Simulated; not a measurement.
The cost of calculations on C5H8F3GaN2

C5H8F3GaN2 has 19 atoms, and is taken here with a charge of +1 and with spin multiplicity 2. A run at the PBE0-D4/def2-TZVP level (406 basis functions) needed 15 s, on 4 threads of an AMD EPYC 9R45 (Zen 5). Every run below took under a minute.

Neighbour distances include: Ga–F 1.78 to 1.80 Å, Ga–C 2.04 Å, C–N 1.36 to 1.46 Å, C–C 1.37 Å. Single points, computed with an electronic-structure code. Settings: def2-TZVP (406 functions); unrestricted; no search from other starts. Hardware for each run: 4 threads of an AMD EPYC 9R45 (Zen 5).

Method   Energy (hartree)  Wall time  Notes
PBE-D4   −2528.34613       14 s       started from an earlier run
B97M-V   −2528.78306       51 s       started from an earlier run
PBE0-D4  −2528.38859       15 s

No ratio to PBE-D4 is drawn for B97M-V or PBE0-D4, because of different settings or a start from an earlier run.

The PBE0-D4 run was launched with:
    dft run in.yaml --threads 4 --pin off --events-out ev --progress --plain --max-ram 6963MiB

Each time is the wall time of a single run on a host shared with other jobs, which makes it rough. The program was a development build of December 2026, and later builds may differ in speed. The results hold for the settings shown, and need not be converged.
